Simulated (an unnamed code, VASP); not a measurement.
# The cost of calculations on NaF

The system is a periodic cell of composition NaF. A run at the HSE06 level (128 atoms, 1×1×1 k mesh) finished in 73 s in the unnamed code, on one NVIDIA GB300 GPU and 8 threads of an Arm Neoverse V2.

Cell: 128 atoms, space group Fm-3m, edges of 13.096 Å, angles of 60°, 12.41 Å³ per atom. Single points with forces, populations and analysis of states, run with the unnamed code. Settings: a 1×1×1 k mesh; no spin polarisation. Hardware for each run: one NVIDIA GB300 GPU and 8 threads of an Arm Neoverse V2.

| Method | Basis | Gap (eV) | Wall time |
| --- | --- | --- | --- |
| r²SCAN | PAW, 500 eV | 7.15 | 10 s |
| HSE06 | PAW, 420 eV | 8.50 | 73 s |

No ratio is drawn from the two times, since the runs differ in settings.

The cell is the same as above. Single points with fields on a grid, computed with VASP 6.6.1. Settings: plane waves to 520 eV with PAW (F, Na_pv); a 1×1×1 k mesh; no spin polarisation. Each one ran with one NVIDIA H100 GPU and 1 MPI rank on an AMD EPYC 7R13 (Zen 3).

| Method | Gap (eV) | Pressure (GPa) |
| --- | --- | --- |
| PBEsol | 6.17 | −0.1 |
| r²SCAN | 7.19 | −1.9 |

From PBEsol to r²SCAN the gap goes from 6.17 to 7.19 eV.

Each step of the r²SCAN (VASP) run was launched with `mpirun -np 1 vasp_gam > vasp.out`.

Times are wall-clock times, each measured once on a shared host, where other jobs can slow it. Other jobs may have used the GPU too. The times of the unnamed code are those of a development build of December 2026. Gaps are read on the k mesh, which can miss the band edges. The results hold for the settings shown, and need not be converged.
